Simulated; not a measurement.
The cost of calculations on Mg2ZnAs2

The system is a crystal of composition Mg2ZnAs2. A relaxation of cell and atoms at the r²SCAN level (5 atoms, 9×9×4 k mesh) needed 60 s, on 1 thread of an Intel Xeon 6975P-C (Granite Rapids). Every run below took under five minutes.

Starting cell: 5 atoms, space group P3m1, edges of 4.142, 4.142 and 6.730 Å, angles of 90°, 90° and 120°, 20.00 Å³ per atom. Relaxations of cell and atoms, computed with an electronic-structure code. Settings: a 9×9×4 k mesh; no spin polarisation.

Method  Basis        Relaxed volume (Å³/atom)  Gap (eV)  Wall time  Hardware
PBE     PAW, 420 eV  20.54                     0.55      64 s       1 thread, Arm Neoverse V2
r²SCAN  PAW, 500 eV  20.02                     1.12      60 s       1 thread, Intel Xeon 6975P-C (Granite Rapids)

No ratio is drawn from the two times, since the runs differ in hardware and settings.

The r²SCAN run was launched with:
    dft run input.yaml --threads 1 --pin off --max-ram 2560MiB --backend cpu --events-out ev --progress --plain --runs-dir out

Times are wall-clock times, each measured once on a shared host, where other jobs can slow it. The program was a development build of December 2026, and later builds may differ in speed. Gaps are read on the k mesh, which can miss the band edges. Results belong to these settings; their convergence is not shown here.
